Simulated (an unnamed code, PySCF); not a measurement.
# How long does CCSD(T) take for C4H6S?

C4H6S (SMILES CCC=C=S) has 11 atoms, and is taken here as neutral and with spin multiplicity 1. A run at the CCSD(T)/def2-SVP level (104 basis functions) took 6.3 s in the unnamed code, on 2 threads of an Intel Xeon 6975P-C (Granite Rapids).

Neighbour distances: C–S 1.57 Å, C–C 1.32 to 1.53 Å, C–H 1.10 to 1.11 Å. Single points, run with the unnamed code. Each run used 2 threads of an Intel Xeon 6975P-C (Granite Rapids).
- MP2 (def2-TZVPP, 250 functions; 9 frozen orbitals): 4.2 s; energy −553.34407 hartree, correlation energy −0.82929 hartree
- CCSD(T) (def2-SVP, 104 functions; 9 frozen orbitals): 6.3 s; energy −552.95813 hartree, correlation energy −0.75267 hartree

No cost ratio is given, since the runs differ in settings.

Another geometry was used too. Neighbour distances: C–S 1.56 Å, C–C 1.30 to 1.53 Å, C–H 1.08 to 1.09 Å. NMR calculation, run with PySCF 2.14.0 (with in-house routines). Settings: pcSseg-1 (122 functions); density fitting; X3LYP. Result: mean C shielding 83.2 ppm, mean H shielding 29.69 ppm, HOMO–LUMO gap 3.98 eV.

Neighbour distances: C–S 1.56 Å, C–C 1.30 to 1.53 Å, C–H 1.08 to 1.09 Å. Single point, run with the unnamed code. Settings: def2-SVP (104 functions); no search from other starts. r²SCAN-D4 took 1.1 s on 2 threads of an Intel Xeon 6975P-C (Granite Rapids). Result: energy −553.81991 hartree, HOMO–LUMO gap 2.62 eV.

The CCSD(T)/def2-SVP run was launched with `dft run input.yaml --threads 2 --pin off --max-ram 5220MiB --events-out events.jsonl --progress --plain --runs-dir runs`.

Each time is the wall time of a single run on a host shared with other jobs, which makes it rough. The times of the unnamed code are those of a development build of December 2026. Unless noted, its times include a search for a lower state from other starts. The results hold for the settings shown, and need not be converged.
